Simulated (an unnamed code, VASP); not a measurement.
AuSnBr3 at 2 levels of theory: results, times and hardware

The system is a periodic cell of composition AuSnBr3. A relaxation of cell and atoms at the r²SCAN+rVV10 level (10 atoms, 4×4×4 k mesh) took 2.7 min in the unnamed code, on 4 threads of an Arm Neoverse V2.

Starting cell: 10 atoms, edges of 8.028 Å, angles of 54.3°, 31.72 Å³ per atom. Relaxation of cell and atoms, run with the unnamed code. Settings: plane waves to 500 eV with PAW; a 4×4×4 k mesh; no spin polarisation. r²SCAN+rVV10 took 2.7 min on 4 threads of an Arm Neoverse V2. Result: relaxed volume 31.55 Å³/atom, gap 1.38 eV.

The cell is the same as at the start above. Single point with forces and stress, run with VASP 6.6.1. Settings: plane waves to 500 eV with PAW (Au, Br, Sn_d); a 4×4×4 k mesh; no spin polarisation; PBEsol. Result: gap 1.14 eV, pressure 0.0 GPa.

The r²SCAN+rVV10 run was launched with:
    dft run input.yaml --threads 4 --pin off --max-ram 4608MiB --backend cpu --events-out ev --progress --plain --runs-dir out

Times are wall-clock times, each measured once on a host shared with other jobs, which makes it rough. The unnamed code was a development build of December 2026, and later builds may differ in speed. Gaps are read on the k mesh, which can miss the band edges. The results hold for the settings shown, and need not be converged.
